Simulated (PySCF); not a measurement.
# The cost of calculations on C8H12

C8H12 (SMILES C=CC(=C)C1CCC1) has 20 atoms, and is taken here as neutral and with spin multiplicity 1. An NMR calculation at the PBE0/pcSseg-1 level (196 basis functions) needed 32 s in PySCF, on 1 thread of an Arm Neoverse V2. Every run below took under a minute.

Neighbour distances: C–C 1.33 to 1.55 Å, C–H 1.08 to 1.09 Å. NMR calculations with field gradients, computed with PySCF 2.14.0 (with in-house routines). Settings: density fitting. Each run used 1 thread of an Arm Neoverse V2.
- PBE0 (pcSseg-1, 196 functions): 32 s; mean C shielding 104.4 ppm, mean H shielding 28.08 ppm, HOMO–LUMO gap 6.02 eV
- ωB97X (pcseg-1, 172 functions): 31 s; mean C shielding 116.9 ppm, mean H shielding 28.37 ppm, HOMO–LUMO gap 10.36 eV

No ratio is drawn from the two times, since the runs differ in settings.

Each time is the wall time of a single run on a shared host, where other jobs can slow it. Results belong to these settings; their convergence is not shown here.
